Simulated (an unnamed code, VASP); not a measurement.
# Timings for LaTlTe2: r²SCAN

The system is a crystal of composition LaTlTe2. A relaxation of cell and atoms at the r²SCAN+rVV10 level (8 atoms, 6×6×2 k mesh) took 2.6 min in the unnamed code, on 2 threads of an AMD EPYC 7R13 (Zen 3).

Starting cell: 8 atoms, space group P4/nmm, edges of 4.575, 4.575 and 13.194 Å, angles of 90°, 34.52 Å³ per atom. Relaxation of cell and atoms, run with the unnamed code. Settings: plane waves to 500 eV with PAW; a 6×6×2 k mesh; no spin polarisation. r²SCAN+rVV10 took 2.6 min on 2 threads of an AMD EPYC 7R13 (Zen 3). Result: relaxed volume 36.18 Å³/atom, no gap.

The cell is the same as at the start above. Single point with forces and stress, computed with VASP 6.6.1. Settings: plane waves to 500 eV with PAW (La, Te, Tl_d); a 4×4×2 k mesh; no spin polarisation; PBEsol. Result: no gap, pressure 0.0 GPa, largest force 0.005 eV/Å.

The r²SCAN+rVV10 run was launched with `dft run input.yaml --threads 2 --pin off --max-ram 29491MiB --backend cpu --events-out ev --progress --plain --runs-dir out`.

Times are wall-clock times, each measured once on a host shared with other jobs, which makes it rough. The times of the unnamed code are those of a development build of December 2026. The results hold for the settings shown, and need not be converged.
